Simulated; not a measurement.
# CH4AlBNa at 4 levels of theory: results, times and hardware

CH4AlBNa has 8 atoms, and is taken here as neutral and with spin multiplicity 2. A run at the CCSD(T)/def2-SVP level (81 basis functions) finished in 21 s, on 1 thread of an Arm Neoverse V1. Every run below took under a minute.

Neighbour distances include: Na–Al 3.05 Å, Al–C 2.12 Å, Na–B 2.72 Å, B–C 1.50 Å. Single points, run with an electronic-structure code. Settings: unrestricted. Each one ran with 1 thread of an Arm Neoverse V1.

| Method | Basis | Energy (hartree) | Correlation energy (hartree) | Dipole (D) | Wall time | Notes |
| --- | --- | --- | --- | --- | --- | --- |
| PBE0 | def2-TZVPD (188 functions) | −469.77822 | – | 5.27 | 20 s | also forces |
| MP2 | def2-TZVPP (192 functions) | −469.16508 | −0.52077 | – | 36 s | 8 frozen orbitals |
| CCSD(T) | def2-SVP (81 functions) | −468.77790 | −0.34814 | – | 21 s | 8 frozen orbitals |

No ratio to PBE0/def2-TZVPD is drawn for MP2/def2-TZVPP or CCSD(T)/def2-SVP, since the runs differ in settings.

Another geometry was used too. Neighbour distances include: Na–Al 2.80 Å, Al–C 2.05 Å, Na–B 2.95 Å, B–C 1.53 Å. Single point, run with an electronic-structure code. Settings: def2-SVP (81 functions); unrestricted; no search from other starts. r²SCAN-D4 took 5.7 s on 1 thread of an Arm Neoverse V1. Result: energy −469.75460 hartree.

The CCSD(T)/def2-SVP run was launched with `dft run input.yaml --threads 1 --pin off --max-ram 2610MiB --events-out events.jsonl --progress --plain --runs-dir runs`.

Each time is the wall time of a single run on a shared host, where other jobs can slow it. The program was a development build of December 2026, and later builds may differ in speed. Unless noted, its times include a search for a lower state from other starts. Results belong to these settings; their convergence is not shown here.
